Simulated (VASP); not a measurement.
# CaMg3 at 2 levels of theory: results, times and hardware

The system is a crystal of composition CaMg3. A relaxation of cell and atoms at the r²SCAN level (4 atoms, 6×6×6 k mesh) needed 7.5 min in VASP, with 1 MPI rank on an Intel Xeon. Every run below took under ten minutes.

Starting cell: 4 atoms, space group Fm-3m, edges of 5.339 Å, angles of 60°, 26.90 Å³ per atom. Relaxations of cell and atoms, run with VASP 6.6.1. Settings: a 6×6×6 k mesh; no spin polarisation. Each one ran with 1 MPI rank on an Intel Xeon.

| Method | Basis | Relaxed volume (Å³/atom) | Gap (eV) | Wall time |
| --- | --- | --- | --- | --- |
| PBEsol | PAW (Ca_sv, Mg), 600 eV | 25.44 | none | 89 s |
| r²SCAN | PAW (Ca_sv, Mg), 660 eV | 25.82 | none | 7.5 min |

No cost ratio is given, since the runs differ in settings. The time of r²SCAN includes a first relaxation with PBE, which took 68 s.

Each step of the r²SCAN run was launched with `mpirun -np 1 vasp_std > vasp.out`.

Each time is the wall time of a single run on a host shared with other jobs, which makes it rough. Results belong to these settings; their convergence is not shown here.
